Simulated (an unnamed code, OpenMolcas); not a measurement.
# CH2BFS at 2 levels of theory: results, times and hardware

CH2BFS (SMILES FB1CS1) has 6 atoms, and is taken here as neutral and with spin multiplicity 3, which need not be its ground state. A run at the PBE0/def2-TZVPD level (178 basis functions) finished in 35 s in the unnamed code, on 2 threads of an Arm Neoverse V1.

Neighbour distances include: C–S 1.94 Å, B–S 1.75 Å, B–F 1.31 Å, B–C 1.53 Å. Single point, run with the unnamed code. Settings: def2-TZVPD (178 functions); unrestricted. PBE0 took 35 s on 2 threads of an Arm Neoverse V1. Result: energy −561.83441 hartree.

Another geometry was used too. Neighbour distances include: C–S 1.88 Å, B–S 1.74 Å, B–F 1.31 Å, B–C 1.53 Å. Single point with forces, computed with OpenMolcas 26.06. Settings: 6-31++G** (88 functions); unrestricted; KT2. Result: energy −567.64831 hartree, dipole 1.81 D.

The PBE0/def2-TZVPD run was launched with `dft run input.yaml --threads 2 --pin off --max-ram 4350MiB --events-out events.jsonl --progress --plain --runs-dir runs`.

Times are wall-clock times, each measured once on a shared host, where other jobs can slow it. The unnamed code was a development build of December 2026, and later builds may differ in speed. Unless noted, its times include a search for a lower state from other starts. Results belong to these settings; their convergence is not shown here.
